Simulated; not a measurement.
# How long does MP2 take for W6?

W6 has 6 atoms, and is taken here with a charge of −1 and with spin multiplicity 2. A run at the MP2/def2-TZVPD level (258 basis functions) took 45 s, on 4 threads of an Arm Neoverse V2, building on an earlier run. Every run below took under five minutes.

Neighbour distances: W–W 2.37 to 3.99 Å. Single points, computed with an electronic-structure code. Settings: def2-TZVPD (258 functions); unrestricted; no search from other starts; core potential; started from an earlier run. Each run used 4 threads of an Arm Neoverse V2.
- PBE-D4 (also forces): 28 s; energy −402.86375 hartree
- r²SCAN-D4: 2.7 min; energy −402.73552 hartree
- CAM-B3LYP-D4: 76 s; energy −402.03035 hartree
- PBE0-D4: 2.5 min; energy −402.43430 hartree
- PBE-QIDH (no frozen orbitals): 1.9 min; energy −401.70179 hartree
- MP2 (no frozen orbitals): 45 s; energy −400.31263 hartree, correlation energy −2.29108 hartree

No ratio to PBE-D4 is drawn for the higher levels, since the runs differ in settings. ⟨S²⟩ of the unrestricted determinant reaches 10.16, against 0.75 for a pure spin state.

The MP2 run was launched with `dft run in.yaml --threads 4 --pin off --events-out ev --progress --plain --max-ram 4787MiB`.

Times are wall-clock times, each measured once on a shared host, where other jobs can slow it. The program was a development build of December 2026, and later builds may differ in speed. The results hold for the settings shown, and need not be converged.
